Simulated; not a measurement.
# What r²SCAN and CCSD(T) cost for Si2N2H7

Si2N2H7 (SMILES [NH2+]=[SiH]N[SiH3]) has 11 atoms, and is taken here with a charge of +1 and with spin multiplicity 1. A run at the CCSD(T)/def2-SVP level (99 basis functions) took 6.9 s, on 2 threads of an Intel Xeon Platinum 8259CL (Cascade Lake).

Neighbour distances: Si–N 1.66 to 1.82 Å, Si–H 1.47 to 1.48 Å, N–H 1.02 Å. Single points, run with an electronic-structure code. Each one ran with 2 threads of an Intel Xeon Platinum 8259CL (Cascade Lake).
- PBE0 (def2-TZVPD, 223 functions; also forces): 8.7 s; energy −692.20183 hartree, HOMO–LUMO gap 6.87 eV
- MP2 (def2-TZVPP, 244 functions; 12 frozen orbitals): 8.4 s; energy −691.40653 hartree, correlation energy −0.64694 hartree
- CCSD(T) (def2-SVP, 99 functions; 12 frozen orbitals): 6.9 s; energy −690.99769 hartree, correlation energy −0.58566 hartree

No ratio to PBE0/def2-TZVPD is drawn for MP2/def2-TZVPP or CCSD(T)/def2-SVP, since the runs differ in settings.

Another geometry was used too. Neighbour distances: Si–N 1.67 to 1.83 Å, Si–H 1.44 to 1.46 Å, N–H 1.01 Å. Single point, run with an electronic-structure code. Settings: def2-SVP (99 functions); no search from other starts. r²SCAN-D4 took 1.8 s on 2 threads of an Intel Xeon Platinum 8259CL (Cascade Lake). Result: energy −692.11783 hartree, HOMO–LUMO gap 5.08 eV.

The CCSD(T)/def2-SVP run was launched with `dft run input.yaml --threads 2 --pin off --max-ram 4350MiB --events-out events.jsonl --progress --plain --runs-dir runs`.

Each time is the wall time of a single run on a shared host, where other jobs can slow it. The program was a development build of December 2026, and later builds may differ in speed. Unless noted, its times include a search for a lower state from other starts. Results belong to these settings; their convergence is not shown here.
